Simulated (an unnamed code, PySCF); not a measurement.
# The cost of calculations on C2H10AsB

C2H10AsB (SMILES CC[BH2-][AsH3+]) has 14 atoms, and is taken here as neutral and with spin multiplicity 1. A run at the CCSD(T)/def2-SVP level (124 basis functions) finished in 22 s in the unnamed code, on 2 threads of an Arm Neoverse V1.

Neighbour distances include: B–As 2.09 Å, C–C 1.52 Å, B–C 1.61 Å, As–H 1.51 Å. Single points, computed with the unnamed code. Hardware for each run: 2 threads of an Arm Neoverse V1.
- MP2 (def2-TZVPP, 281 functions; 12 frozen orbitals): 9.0 s; energy −2341.21585 hartree, correlation energy −0.77581 hartree
- CCSD(T) (def2-SVP, 124 functions; 12 frozen orbitals): 22 s; energy −2340.77846 hartree, correlation energy −0.73033 hartree

No cost ratio is given, since the runs differ in settings.

Neighbour distances include: B–As 2.09 Å, C–C 1.52 Å, B–C 1.61 Å, As–H 1.51 Å. TDDFT calculation with polarisability, run with PySCF 2.14.0 (with in-house routines). Settings: def2-SVPD (178 functions); density fitting; continuum solvent, methanol; CAM-B3LYP (6 singlets). Result: lowest singlet excitation 7.51 eV, HOMO–LUMO gap 10.43 eV.

Another geometry was used too. Neighbour distances include: B–As 2.16 Å, C–C 1.53 Å, B–C 1.62 Å, As–H 1.48 to 1.49 Å. Single point, run with the unnamed code. Settings: def2-SVP (124 functions); no search from other starts. r²SCAN-D4 took 2.6 s on 2 threads of an Arm Neoverse V1. Result: energy −2342.48740 hartree, HOMO–LUMO gap 6.46 eV.

The CCSD(T)/def2-SVP run was launched with `dft run input.yaml --threads 2 --pin off --max-ram 5220MiB --events-out events.jsonl --progress --plain --runs-dir runs`.

Each time is the wall time of a single run on a shared host, where other jobs can slow it. The times of the unnamed code are those of a development build of December 2026. Unless noted, its times include a search for a lower state from other starts. The results hold for the settings shown, and need not be converged.
